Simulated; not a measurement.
# Timings for Be6Te6: PBE, PBE0 and more

Be6Te6 has 12 atoms, and is taken here with a charge of −1 and with spin multiplicity 2. A run at the PBE0-D4/def2-SVP level (210 basis functions) took 34 s, on 4 threads of an Arm Neoverse N1, building on an earlier run. Every run below took under a minute.

Neighbour distances: Te–Te 2.78 Å, Be–Te 2.29 to 2.56 Å, Be–Be 2.09 to 2.28 Å. Single points, run with an electronic-structure code. Settings: def2-SVP (210 functions); unrestricted; no search from other starts; core potential; started from an earlier run. Each one ran with 4 threads of an Arm Neoverse N1.

| Method | Energy (hartree) | Wall time | Notes |
| --- | --- | --- | --- |
| PBE-D4 | −1696.88112 | 25 s | also forces |
| r²SCAN-D4 | −1697.65030 | 55 s |  |
| PBE0-D4 | −1697.02837 | 34 s |  |

No ratio to PBE-D4 is drawn for r²SCAN-D4 or PBE0-D4, since the runs differ in settings.

The PBE0-D4 run was launched with `dft run in.yaml --threads 4 --pin off --events-out ev --progress --plain --max-ram 6963MiB`.

Each time is the wall time of a single run on a shared host, where other jobs can slow it. The times of the program are those of a development build of December 2026. Results belong to these settings; their convergence is not shown here.
